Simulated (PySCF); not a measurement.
# The cost of calculations on C5H8O2

C5H8O2 (SMILES C=C(O)CC(C)=O) has 15 atoms, and is taken here as neutral and with spin multiplicity 1. An NMR calculation at the PBE0/pcSseg-1 level (159 basis functions) needed 28 s in PySCF, on 1 thread of an Arm Neoverse N1.

Neighbour distances: C–O 1.21 to 1.35 Å, C–C 1.33 to 1.52 Å, O–H 0.97 Å, C–H 1.07 to 1.09 Å. NMR calculation, run with PySCF 2.14.0 (with in-house routines). Settings: pcSseg-1 (159 functions); density fitting. PBE0 took 28 s on 1 thread of an Arm Neoverse N1. Result: mean C shielding 76.6 ppm, mean H shielding 28.15 ppm, HOMO–LUMO gap 5.51 eV.

The geometry is the same as above. Single point, computed with PySCF 2.14.0 (with in-house routines). Settings: def2-TZVP (265 functions); density fitting; continuum solvent, methanol. M06-2X took 64 s on 1 thread of an Arm Neoverse N1. Result: energy −345.77518 hartree, HOMO–LUMO gap 8.13 eV, dipole 4.75 D.

Each time is the wall time of a single run on a host shared with other jobs, which makes it rough. The results hold for the settings shown, and need not be converged.
